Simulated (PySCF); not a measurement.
C2H9FOSSi2: results and run times by method

C2H9FOSSi2 (SMILES C[SiH](F)O[SiH](C)S) has 16 atoms, and is taken here as neutral and with spin multiplicity 1. An NMR calculation at the PBE0/pcSseg-1 level (185 basis functions) took 25 s in PySCF, on 1 thread of an Intel Xeon Platinum 8488C (Sapphire Rapids).

Neighbour distances include: Si–S 2.16 Å, Si–F 1.61 Å, Si–O 1.62 Å, Si–C 1.89 Å. NMR calculations, run with PySCF 2.14.0 (with in-house routines). Settings: density fitting. Each one ran with 1 thread of an Intel Xeon Platinum 8488C (Sapphire Rapids).

Method  Basis                     Mean C shielding (ppm)  Mean H shielding (ppm)  HOMO–LUMO gap (eV)  Wall time
BLYP    def2-SVP (155 functions)  186.7                   30.44                   5.86                24 s
PBE0    pcSseg-1 (185 functions)  185.0                   30.17                   8.01                25 s

No ratio is drawn from the two times, since the runs differ in settings.

Times are wall-clock times, each measured once on a shared host, where other jobs can slow it. Results belong to these settings; their convergence is not shown here.
